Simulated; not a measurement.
# U2SiH4O10: results and run times by method

The system is a periodic cell of composition U2SiH4O10. A run at the r²SCAN level (34 atoms, 4×4×4 k mesh) needed 6.6 min, on 1 thread of an Intel Xeon 6975P-C (Granite Rapids). Every run below took under ten minutes.

Starting cell: 34 atoms, space group Fddd, edges of 10.888, 10.222 and 6.985 Å, angles of 75.9°, 65.6° and 38.5°, 12.83 Å³ per atom. Relaxation of the atoms, run with an electronic-structure code. Further output: populations and field gradients. Settings: plane waves to 420 eV with PAW; a 4×4×4 k mesh; no spin polarisation. PBE took 7.2 min on 1 thread of an Intel Xeon 6975P-C (Granite Rapids). Result: gap 2.00 eV.

Cell: 34 atoms, space group Fddd, edges of 10.888, 10.222 and 6.985 Å, angles of 75.9°, 65.6° and 38.5°, 12.83 Å³ per atom. Single point with forces, stress, populations and field gradients, computed with an electronic-structure code. Settings: plane waves to 500 eV with PAW; a 4×4×4 k mesh; no spin polarisation. r²SCAN took 6.6 min on 1 thread of an Intel Xeon 6975P-C (Granite Rapids). Result: gap 2.35 eV, pressure −2.1 GPa, largest force 0.652 eV/Å.

The forces show that the atoms are well away from equilibrium.

The r²SCAN run was launched with `dft run input.yaml --threads 1 --pin off --max-ram 3072MiB --backend cpu --events-out ev --progress --plain --runs-dir out`.

Each time is the wall time of a single run on a shared host, where other jobs can slow it. The program was a development build of December 2026, and later builds may differ in speed. Gaps are read on the k mesh, which can miss the band edges. Results belong to these settings; their convergence is not shown here.
